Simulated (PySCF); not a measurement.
AlHCl3F: results and run times by method

AlHCl3F has 6 atoms, and is taken here as neutral and with spin multiplicity 1. A run at the CCSD(T)/def2-TZVPP level (213 basis functions) needed 10 min in PySCF, on 2 threads of an Intel Xeon Platinum 8259CL (Cascade Lake).

Neighbour distances: Al–Cl 2.08 to 2.13 Å, Al–F 1.99 Å, F–H 0.95 Å. Single points, computed with PySCF 2.14.0. Settings: def2-TZVPP (213 functions); density fitting. Hardware for each run: 2 threads of an Intel Xeon Platinum 8259CL (Cascade Lake).

Method     Energy (hartree)  Correlation energy (hartree)  HOMO–LUMO gap (eV)  Dipole (D)  Wall time  Notes
PBE-D4     −1723.01431       –                             6.18                2.70        16 s
SVWN5      −1717.68594       –                             6.07                2.68        11 s
r²SCAN-D4  −1723.65633       –                             7.12                2.80        24 s
B3LYP-D4   −1723.88145       –                             7.87                2.76        13 s
PBE0-D4    −1723.15023       –                             8.53                2.78        13 s
ωB97M-V    −1723.70582       –                             12.46               2.80        65 s
PBE-QIDH   −1722.80262       –                             –                   –           13 s       21 frozen orbitals
MP2        −1721.67839       −0.90534                      –                   –           3.9 s      21 frozen orbitals
CCSD(T)    −1721.76493       −0.99188                      –                   –           10 min     21 frozen orbitals

On like hardware and at like settings, PBE-QIDH took about 0.81 times as long as PBE-D4, MP2 about 0.25 times and CCSD(T) about 39 times. A ratio under one can come from fewer iterations or a quieter host. MP2 gives 91 % of the correlation energy of CCSD(T).

The CCSD(T) run was launched with:
    python input.py

Each time is the wall time of a single run on a host shared with other jobs, which makes it rough. The results hold for the settings shown, and need not be converged.
